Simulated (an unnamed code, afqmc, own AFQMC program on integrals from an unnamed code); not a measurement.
# GeNH4 at 14 levels of theory: results, times and hardware

GeNH4 has 6 atoms, and is taken here as neutral and with spin multiplicity 2. A run at the CCSD(T)/def2-QZVPP level (266 basis functions) took 14 s in the unnamed code, on one NVIDIA H100 GPU and 1 thread of an AMD EPYC 7R13 (Zen 3).

Neighbour distances: Ge–N 1.87 Å, Ge–H 1.54 Å, N–H 1.02 Å. Single points, computed with the unnamed code. Settings: unrestricted.

| Method | Basis | Energy (hartree) | Correlation energy (hartree) | Wall time | Hardware | Notes |
| --- | --- | --- | --- | --- | --- | --- |
| LDA | cc-pVDZ (61 functions) | −2130.38384 | – | 0.84 s | 1 thread, AMD EPYC 7R43 (Zen 3) |  |
| PBE | cc-pVDZ (61 functions) | −2133.65352 | – | 1.7 s | 1 thread, AMD EPYC 7R43 (Zen 3) |  |
| r²SCAN | cc-pVDZ (61 functions) | −2134.00597 | – | 3.4 s | 1 thread, AMD EPYC 7R13 (Zen 3) |  |
| HF | cc-pVDZ (61 functions) | −2132.06093 | – | 1.6 s | 1 thread, AMD EPYC 7R43 (Zen 3) |  |
| B3LYP | cc-pVDZ (61 functions) | −2134.09665 | – | 2.7 s | 1 thread, AMD EPYC 7R43 (Zen 3) |  |
| BHLYP | cc-pVDZ (61 functions) | −2133.99725 | – | 2.3 s | 1 thread, AMD EPYC 7R43 (Zen 3) |  |
| ωB97M-V | cc-pVDZ (61 functions) | −2133.89375 | – | 7.5 s | 1 thread, AMD EPYC 7R13 (Zen 3) |  |
| B2PLYP | cc-pVDZ (61 functions) | −2133.56586 | – | 3.2 s | 1 thread, AMD EPYC 7R43 (Zen 3) | 15 frozen orbitals |
| RPA@PBE | cc-pVDZ (61 functions) | −2132.47580 | −0.45032 | 2.5 s | 1 thread, AMD EPYC 7R43 (Zen 3) | 15 frozen orbitals |
| CCSD(T) | cc-pVDZ (61 functions) | −2132.34289 | −0.28197 | 11 s | 1 thread, AMD EPYC 7R43 (Zen 3) | 15 frozen orbitals; also forces |
| CCSD(T) | def2-QZVPP (266 functions) | −2132.52823 | −0.36466 | 14 s | 1 × NVIDIA H100 + 1 thread, AMD EPYC 7R13 (Zen 3) | 15 frozen orbitals |
| CCSDT(Q) | cc-pVDZ (61 functions) | −2132.34431 | −0.28337 | 66 s | 1 thread, AMD EPYC 7R43 (Zen 3) | 15 frozen orbitals |

No ratio to PBE/cc-pVDZ is drawn for the higher levels, because of different hardware or settings or searches for a lower state. CCSDT(Q)/cc-pVDZ lies 1.42 millihartree below CCSD(T)/cc-pVDZ.

The geometry is the same as above. Single points, run with afqmc (an in-house AFQMC program). Settings: unrestricted; 13 correlated electrons; integrals made beforehand.

| Method | Basis | Energy (hartree) | Hardware | Notes |
| --- | --- | --- | --- | --- |
| AFQMC/HF | 6-31G (44 functions) | −2131.88320 | 1 thread, Arm Neoverse V2 | phaseless, with the HF trial state; statistical error 1.83 millihartree |
| AFQMC/HF | cc-pVDZ (61 functions) | −2132.34521 | 1 × NVIDIA H100 + 2 threads, AMD EPYC 7R13 (Zen 3) | phaseless, with the HF trial state; statistical error 0.88 millihartree |

Another geometry was used too. Neighbour distances: Ge–N 1.86 Å, Ge–H 1.52 to 1.65 Å, N–H 1.00 Å. The geometry need not be a minimum. Single points, computed with the unnamed code. Each run used 1 thread of an AMD EPYC 7R43 (Zen 3).

| Method | Basis | Energy (hartree) | Correlation energy (hartree) | Wall time | Notes |
| --- | --- | --- | --- | --- | --- |
| PBE | cc-pVDZ (61 functions) | −2133.64729 | – | 1.8 s | unrestricted |
| MP2 | cc-pVDZ (61 functions) | −2132.29020 | −0.23682 | 2.0 s | 15 frozen orbitals; unrestricted |
| FIC-NEVPT4(SD)(5,5) | STO-3G (27 functions) | −2107.86719 | – | 0.82 s | restricted open-shell |

No ratio to PBE/cc-pVDZ is drawn for MP2/cc-pVDZ or FIC-NEVPT4(SD)(5,5)/STO-3G, because of different settings or searches for a lower state.

The CCSD(T)/def2-QZVPP run was launched with `dft run in.yaml --threads 1 --pin off --events-out ev --progress --plain --max-ram 24576MiB --backend cuda --devices 0, --max-vram 18GiB`.

Times are wall-clock times, each measured once on a shared host, where other jobs can slow it. Other jobs may have used the GPU too. The times of the unnamed code are those of a development build of December 2026. Unless noted, its times include a search for a lower state from other starts. The results hold for the settings shown, and need not be converged.
